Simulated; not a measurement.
# C2H3BF2O2: results and run times by method

C2H3BF2O2 (SMILES CC(=O)OB(F)F) has 10 atoms, and is taken here as neutral and with spin multiplicity 1. A run at the CCSD(T)/def2-TZVPP level (259 basis functions) finished in 75 s, on 4 threads of an Intel Xeon 6975P-C (Granite Rapids). Every run below took under five minutes.

Neighbour distances include: C–O 1.19 to 1.37 Å, B–F 1.31 to 1.32 Å, B–O 1.37 Å, C–C 1.49 Å. Single points, computed with an electronic-structure code. Each run used 4 threads of an Intel Xeon 6975P-C (Granite Rapids).

| Method | Basis | Energy (hartree) | Correlation energy (hartree) | HOMO–LUMO gap (eV) | Dipole (D) | Wall time | Notes |
| --- | --- | --- | --- | --- | --- | --- | --- |
| LDA | def2-TZVPP (259 functions) | −450.06710 | – | 5.08 | – | 0.70 s |  |
| revPBE-D4 | def2-TZVPP (259 functions) | −453.25483 | – | 5.19 | – | 1.1 s |  |
| B97M-V | def2-TZVPP (259 functions) | −453.28381 | – | 6.09 | – | 4.0 s |  |
| r²SCAN-D4 | def2-TZVPP (259 functions) | −453.17398 | – | 5.81 | 2.87 | 2.1 s | also forces |
| HSE06-D4 | def2-TZVPP (259 functions) | −452.89248 | – | 7.23 | – | 1.8 s |  |
| PBE0-D4 | def2-TZVPP (259 functions) | −452.91315 | – | 8.03 | – | 1.6 s |  |
| r²SCANh-D4 | def2-TZVPP (259 functions) | −453.14922 | – | 6.87 | – | 2.3 s |  |
| PBE-QIDH | def2-TZVPP (259 functions) | −452.84950 | – | – | – | 3.2 s | 7 frozen orbitals |
| MP2 | def2-QZVPP (489 functions) | −452.66626 | −1.47686 | – | – | 13 s | 7 frozen orbitals |
| RPA@PBE | def2-TZVPP (259 functions) | −453.16951 | −2.08388 | – | – | 3.0 s | 7 frozen orbitals |
| CCSD(T) | def2-TZVPP (259 functions) | −452.59869 | −1.42972 | – | – | 75 s | 7 frozen orbitals |

With matching settings and hardware, PBE-QIDH/def2-TZVPP took about 3.0 times as long as revPBE-D4/def2-TZVPP, RPA@PBE/def2-TZVPP about 2.9 times and CCSD(T)/def2-TZVPP about 71 times. No ratio to revPBE-D4/def2-TZVPP is drawn for r²SCAN-D4/def2-TZVPP or MP2/def2-QZVPP, since the runs differ in settings.

The CCSD(T)/def2-TZVPP run was launched with `dft run in.yaml --threads 4 --pin off --events-out ev --progress --plain --max-ram 10444MiB`.

Times are wall-clock times, each measured once on a shared host, where other jobs can slow it. The program was a development build of December 2026, and later builds may differ in speed. Unless noted, its times include a search for a lower state from other starts. The results hold for the settings shown, and need not be converged.
